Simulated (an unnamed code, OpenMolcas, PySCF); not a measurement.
# The cost of calculations on GeHCl

GeHCl has 3 atoms, and is taken here as neutral and with spin multiplicity 1. A run at the CCSDTQ/cc-pVDZ level (50 basis functions) finished in 8.0 s in the unnamed code, on one NVIDIA H100 GPU and 2 threads of an AMD EPYC 7R13 (Zen 3).

Neighbour distances: Ge–Cl 2.15 Å, Ge–H 1.56 Å. Single points, computed with the unnamed code.

| Method | Basis | Energy (hartree) | Correlation energy (hartree) | Wall time | Hardware | Notes |
| --- | --- | --- | --- | --- | --- | --- |
| PBE | cc-pVTZ (91 functions) | −2537.35813 | – | 1.8 s | 1 thread, AMD EPYC 7R13 (Zen 3) | unrestricted |
| B97M-V | cc-pVTZ (91 functions) | −2537.35335 | – | 7.5 s | 1 thread, AMD EPYC 7R13 (Zen 3) | unrestricted |
| r²SCAN | cc-pVTZ (91 functions) | −2537.81701 | – | 9.0 s | 1 thread, AMD EPYC 7R13 (Zen 3) | unrestricted |
| HF | cc-pVTZ (91 functions) | −2535.51491 | – | 3.7 s | 1 thread, AMD EPYC 7R13 (Zen 3) | unrestricted |
| B3LYP | cc-pVTZ (91 functions) | −2537.92812 | – | 3.0 s | 1 thread, AMD EPYC 7R13 (Zen 3) | unrestricted |
| PBE0 | cc-pVTZ (91 functions) | −2537.44674 | – | 4.1 s | 1 thread, AMD EPYC 7R13 (Zen 3) | unrestricted |
| ωB97M-V | cc-pVTZ (91 functions) | −2537.72452 | – | 13 s | 1 thread, AMD EPYC 7R13 (Zen 3) | unrestricted |
| B2PLYP | cc-pVTZ (91 functions) | −2537.32093 | – | 6.0 s | 1 thread, AMD EPYC 7R13 (Zen 3) | 19 frozen orbitals; unrestricted |
| RPA@PBE | cc-pVTZ (91 functions) | −2535.97905 | −0.50130 | 3.0 s | 1 thread, AMD EPYC 7R13 (Zen 3) | 19 frozen orbitals; unrestricted |
| CCSD(T) | cc-pVTZ (91 functions) | −2535.83899 | −0.32408 | 11 s | 1 thread, AMD EPYC 7R13 (Zen 3) | 19 frozen orbitals; unrestricted |
| CCSDT(Q) | cc-pVTZ (91 functions) | −2535.84087 | −0.32597 | 35 s | 1 × NVIDIA H100 + 2 threads, AMD EPYC 7R13 (Zen 3) | 19 frozen orbitals; unrestricted |
| CCSDTQ | cc-pVDZ (50 functions) | −2535.66943 | −0.24698 | 8.0 s | 1 × NVIDIA H100 + 2 threads, AMD EPYC 7R13 (Zen 3) | 19 frozen orbitals |

No ratio to PBE/cc-pVTZ is drawn for the higher levels, because of different hardware or settings or searches for a lower state. ⟨S²⟩ of the unrestricted determinant reaches 0.34, against 0.00 for a pure spin state. CCSDT(Q)/cc-pVTZ lies 1.88 millihartree below CCSD(T)/cc-pVTZ. The T1 diagnostic reaches 0.077, so coupled cluster is less dependable here than usual.

Another geometry was used too. Neighbour distances: Ge–Cl 2.18 Å, Ge–H 1.60 Å. The geometry need not be a minimum. Single points, computed with the unnamed code.

| Method | Basis | Energy (hartree) | Correlation energy (hartree) | HOMO–LUMO gap (eV) | Wall time | Hardware | Notes |
| --- | --- | --- | --- | --- | --- | --- | --- |
| PBE | cc-pVDZ (50 functions) | −2537.28242 | – | 2.17 | 0.84 s | 1 thread, Arm Neoverse V2 |  |
| MP2 | cc-pVDZ (50 functions) | −2554.03688 | −0.24170 | – | 1.0 s | 1 thread, Arm Neoverse V2 | no frozen orbitals; unrestricted; scalar-relativistic |
| MRCISD+Q(2,2) | cc-pVTZ (91 functions) | −2535.84551 | – | – | 2.4 s | 1 × NVIDIA H100 + 2 threads, AMD EPYC 7R13 (Zen 3) | frozen core |
| SC-NEVPT2(2,2) | cc-pVTZ (91 functions) | −2535.80603 | – | – | 3.0 s | 1 × NVIDIA H100 + 2 threads, AMD EPYC 7R13 (Zen 3) | frozen core |

No ratio to PBE/cc-pVDZ is drawn for MP2/cc-pVDZ, MRCISD+Q(2,2)/cc-pVTZ or SC-NEVPT2(2,2)/cc-pVTZ, since the runs differ in hardware or settings.

Neighbour distances: Ge–Cl 2.18 Å, Ge–H 1.60 Å. Single points, computed with PySCF 2.14.0. Settings: def2-TZVPP (104 functions); density fitting. Each one ran with 1 thread of an Intel Xeon at 2.6 GHz (Ice Lake).

| Method | Energy (hartree) | HOMO–LUMO gap (eV) | Dipole (D) | Notes |
| --- | --- | --- | --- | --- |
| PBE-D4 | −2537.32877 | 2.20 | 1.59 |  |
| r²SCAN-D4 | −2537.78556 | 2.55 | 1.64 |  |
| B3LYP-D4 | −2537.89818 | 3.71 | 1.79 |  |
| PBE-QIDH | −2536.94592 | – | – | 19 frozen orbitals |

Another geometry was used too. Neighbour distances: Ge–Cl 2.13 Å, Ge–H 1.67 Å. Single points with forces, run with OpenMolcas 26.06. Each run used 1 thread of an Arm Neoverse V2.

| Method | Basis | Energy (hartree) | Correlation energy (hartree) | HOMO–LUMO gap (eV) | Dipole (D) | Notes |
| --- | --- | --- | --- | --- | --- | --- |
| BLYP | def2-SVP (55 functions) | −2537.46010 | – | 2.14 | 1.04 |  |
| r²SCAN | cc-pVTZ (91 functions) | −2537.82745 | – | 2.53 | 1.25 |  |
| HF | def2-SVP (55 functions) | −2535.04953 | – | 9.62 | 1.58 |  |
| PBE0 | def2-SVP (55 functions) | −2536.98909 | – | 4.05 | 1.28 |  |
| MP2 | def-TZVP (64 functions) | −2535.80112 | −0.33525 | – | – | 14 frozen orbitals |

With matching settings and hardware, PBE0/def2-SVP took about as long as BLYP/def2-SVP. No ratio to BLYP/def2-SVP is drawn for r²SCAN/cc-pVTZ or MP2/def-TZVP, since the runs differ in settings.

The CCSDTQ/cc-pVDZ run was launched with `dft run in.yaml --threads 2 --pin off --events-out ev --progress --plain --max-ram 23808MiB --backend cuda --devices 0, --max-vram 18GiB`.

Times are wall-clock times, each measured once on a host shared with other jobs, which makes it rough. Other jobs may have used the GPU too. The unnamed code was a development build of December 2026, and later builds may differ in speed. Unless noted, its times include a search for a lower state from other starts. The results hold for the settings shown, and need not be converged.
